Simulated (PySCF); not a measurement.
ZnNH3Cl2: results and run times by method

ZnNH3Cl2 has 7 atoms, and is taken here as neutral and with spin multiplicity 1. A run at the CCSD(T)/def2-TZVPP level (221 basis functions) needed 10 min in PySCF, on 2 threads of an Intel Xeon 6975P-C (Granite Rapids).

Neighbour distances: Zn–Cl 2.14 Å, Zn–N 2.12 Å, N–H 1.01 Å. Single points, run with PySCF 2.14.0. Settings: def2-TZVPP (221 functions); density fitting. Each one ran with 2 threads of an Intel Xeon 6975P-C (Granite Rapids).

Method     Energy (hartree)  Correlation energy (hartree)  HOMO–LUMO gap (eV)  Dipole (D)  Wall time  Notes
PBE-D4     −2755.84025       –                             5.12                6.10        11 s
SVWN5      −2750.24306       –                             5.10                6.16        8.4 s
r²SCAN-D4  −2756.45059       –                             5.95                6.24        19 s
B3LYP-D4   −2756.64352       –                             6.73                6.19        10 s
PBE0-D4    −2755.94146       –                             7.36                6.24        10 s
ωB97M-V    −2756.38573       –                             11.12               6.24        45 s
PBE-QIDH   −2755.52191       –                             –                   –           9.9 s      20 frozen orbitals
MP2        −2754.31308       −1.10553                      –                   –           3.3 s      20 frozen orbitals
CCSD(T)    −2754.34903       −1.14148                      –                   –           10 min     20 frozen orbitals

At the same numerical settings on the same kind of machine, PBE-QIDH took about as long as PBE-D4, MP2 about 0.31 times as long and CCSD(T) about 58 times as long. A ratio under one can come from fewer iterations or a quieter host. MP2 gives 97 % of the correlation energy of CCSD(T).

The CCSD(T) run was launched with:
    python input.py

Each time is the wall time of a single run on a shared host, where other jobs can slow it. Results belong to these settings; their convergence is not shown here.
